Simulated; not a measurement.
# The cost of calculations on PtTe4

PtTe4 has 5 atoms, and is taken here as neutral and with spin multiplicity 1. A run at the CCSD(T)/def2-SVP level (136 basis functions) finished in 1.7 min, on 4 threads of an Arm Neoverse V1, building on an earlier run. Every run below took under five minutes.

Neighbour distances: Pt–Te 2.59 to 2.61 Å, Te–Te 3.13 Å. Single points, run with an electronic-structure code. Settings: no search from other starts; core potential; started from an earlier run. Each run used 4 threads of an Arm Neoverse V1.

| Method | Basis | Energy (hartree) | Correlation energy (hartree) | HOMO–LUMO gap (eV) | Dipole (D) | Wall time | Notes |
| --- | --- | --- | --- | --- | --- | --- | --- |
| PBE-D4 | def2-TZVP (240 functions) | −1191.66199 | – | 0.86 | 0.61 | 4.9 s | also forces |
| r²SCAN-D4 | def2-TZVP (240 functions) | −1192.08123 | – | 1.03 | – | 16 s |  |
| HF | def2-TZVP (240 functions) | −1186.48480 | – | 6.61 | – | 9.5 s |  |
| BHLYP-D4 | def2-TZVP (240 functions) | −1191.20797 | – | 3.67 | – | 12 s |  |
| LC-ωPBE | def2-TZVP (240 functions) | −1191.67931 | – | 6.16 | – | 7.5 s |  |
| PBE0-D4 | def2-TZVP (240 functions) | −1191.64544 | – | 2.28 | – | 8.5 s |  |
| MP2 | def2-TZVP (240 functions) | −1188.89484 | −2.40999 | – | – | 14 s | 16 frozen orbitals |
| CCSD(T) | def2-SVP (136 functions) | −1187.35672 | −0.93473 | – | – | 1.7 min | 16 frozen orbitals |

No ratio to PBE-D4/def2-TZVP is drawn for the higher levels, since the runs differ in settings.

The CCSD(T)/def2-SVP run was launched with `dft run in.yaml --threads 4 --pin off --events-out ev --progress --plain --max-ram 8704MiB`.

Each time is the wall time of a single run on a host shared with other jobs, which makes it rough. The times of the program are those of a development build of December 2026. Results belong to these settings; their convergence is not shown here.
